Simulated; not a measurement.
LaAu at 2 levels of theory: results, times and hardware

The system is a crystal of composition LaAu. A relaxation of cell and atoms at the r²SCAN level (4 atoms, 12×12×10 k mesh) needed 7.6 min, on 1 thread of an Arm Neoverse V2.

Starting cell: 4 atoms, space group Cmcm, edges of 6.115, 6.115 and 4.793 Å, angles of 90°, 90° and 141.9°, 27.65 Å³ per atom. Relaxations of cell and atoms, run with an electronic-structure code. Settings: a 12×12×10 k mesh; no spin polarisation.

Method  Basis        Relaxed volume (Å³/atom)  Gap (eV)  Wall time  Hardware
PBE     PAW, 420 eV  28.05                     none      1.7 min    1 thread, AMD EPYC 9R45 (Zen 5)
r²SCAN  PAW, 500 eV  27.72                     none      7.6 min    1 thread, Arm Neoverse V2

No ratio is drawn from the two times, since the runs differ in hardware and settings.

The r²SCAN run was launched with:
    dft run input.yaml --threads 1 --pin off --max-ram 2560MiB --backend cpu --events-out ev --progress --plain --runs-dir out

Times are wall-clock times, each measured once on a host shared with other jobs, which makes it rough. The times of the program are those of a development build of December 2026. The results hold for the settings shown, and need not be converged.
